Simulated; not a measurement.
# C2H8B6 at 4 levels of theory: results, times and hardware

C2H8B6 has 16 atoms, and is taken here with a charge of +1 and with spin multiplicity 2. A run at the CCSD(T)/def2-SVP level (152 basis functions) needed 3.1 min, on 4 threads of an Intel Xeon at 2.5 GHz, building on an earlier run. Every run below took under five minutes.

Neighbour distances include: C–C 1.45 Å, B–C 1.59 to 1.73 Å, B–B 1.63 to 1.92 Å, C–H 1.10 Å. Single points, computed with an electronic-structure code. Settings: unrestricted; no search from other starts. Hardware for each run: 4 threads of an Intel Xeon at 2.5 GHz.
- PBE-D4 (def2-TZVP, 296 functions; started from an earlier run): 20 s; energy −229.54272 hartree
- LC-ωPBE (def2-TZVP, 296 functions; started from an earlier run): 38 s; energy −229.69923 hartree
- PBE0-D4 (def2-TZVP, 296 functions): 32 s; energy −229.59350 hartree
- CCSD(T) (def2-SVP, 152 functions; 8 frozen orbitals; started from an earlier run): 3.1 min; energy −228.88836 hartree, correlation energy −0.90703 hartree

No ratio to PBE-D4/def2-TZVP is drawn for LC-ωPBE/def2-TZVP, PBE0-D4/def2-TZVP or CCSD(T)/def2-SVP, because of different settings or a start from an earlier run.

The CCSD(T)/def2-SVP run was launched with `dft run in.yaml --threads 4 --pin off --events-out ev --progress --plain --max-ram 4787MiB`.

Each time is the wall time of a single run on a shared host, where other jobs can slow it. The times of the program are those of a development build of December 2026. The results hold for the settings shown, and need not be converged.
